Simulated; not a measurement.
# NaLiF2 at 3 levels of theory: results, times and hardware

The system is a crystal of composition NaLiF2. A run at the HSE06 level (4 atoms, 6×6×6 k mesh) took 40 s, on 4 threads of an Arm Neoverse V1. Every run below took under a minute.

Cell: 4 atoms, space group R-3m, edges of 5.268 Å, angles of 33.5°, 9.89 Å³ per atom. Single points with forces, stress and bands on a path, run with an electronic-structure code. Settings: no spin polarisation. Each one ran with 4 threads of an Arm Neoverse V1.
- PBE (plane waves to 420 eV with PAW; 10×10×10 mesh): 1.7 s; gap 7.43 eV, pressure 4.8 GPa, largest force 0.056 eV/Å
- r²SCAN (plane waves to 500 eV with PAW; 10×10×10 mesh): 3.7 s; gap 8.30 eV, pressure 0.8 GPa, largest force 0.000 eV/Å
- HSE06 (plane waves to 420 eV with PAW; 6×6×6 mesh): 40 s; gap 9.66 eV, pressure 2.2 GPa, largest force 0.016 eV/Å

No ratio to PBE is drawn for r²SCAN or HSE06, since the runs differ in settings.

The HSE06 run was launched with `dft run input.yaml --threads 4 --pin off --max-ram 3686MiB --backend cpu --events-out ev --progress --plain --runs-dir out`.

Each time is the wall time of a single run on a shared host, where other jobs can slow it. The program was a development build of December 2026, and later builds may differ in speed. Gaps are read on the k mesh, which can miss the band edges. Results belong to these settings; their convergence is not shown here.
